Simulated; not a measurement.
# C2Cl2NiO2: results and run times by method

C2Cl2NiO2 has 7 atoms, and is taken here with a charge of −1 and with spin multiplicity 2. A run at the PBE0-D4/def2-TZVPD level (294 basis functions) finished in 53 s, on 4 threads of an Arm Neoverse V1.

Neighbour distances: Ni–Cl 2.19 Å, Ni–C 1.97 Å, C–O 1.13 Å. Single points, computed with an electronic-structure code. Settings: def2-TZVPD (294 functions); unrestricted; no search from other starts. Each one ran with 4 threads of an Arm Neoverse V1.

| Method | Energy (hartree) | Wall time | Notes |
| --- | --- | --- | --- |
| PBE-D4 | −2654.89584 | 9.0 s | started from an earlier run |
| r²SCAN-D4 | −2655.55473 | 18 s | started from an earlier run |
| PBE0-D4 | −2654.92960 | 53 s |  |

No ratio to PBE-D4 is drawn for r²SCAN-D4 or PBE0-D4, because of different settings or a start from an earlier run.

The PBE0-D4 run was launched with `dft run in.yaml --threads 4 --pin off --events-out ev --progress --plain --max-ram 8704MiB`.

Times are wall-clock times, each measured once on a shared host, where other jobs can slow it. The program was a development build of December 2026, and later builds may differ in speed. The results hold for the settings shown, and need not be converged.
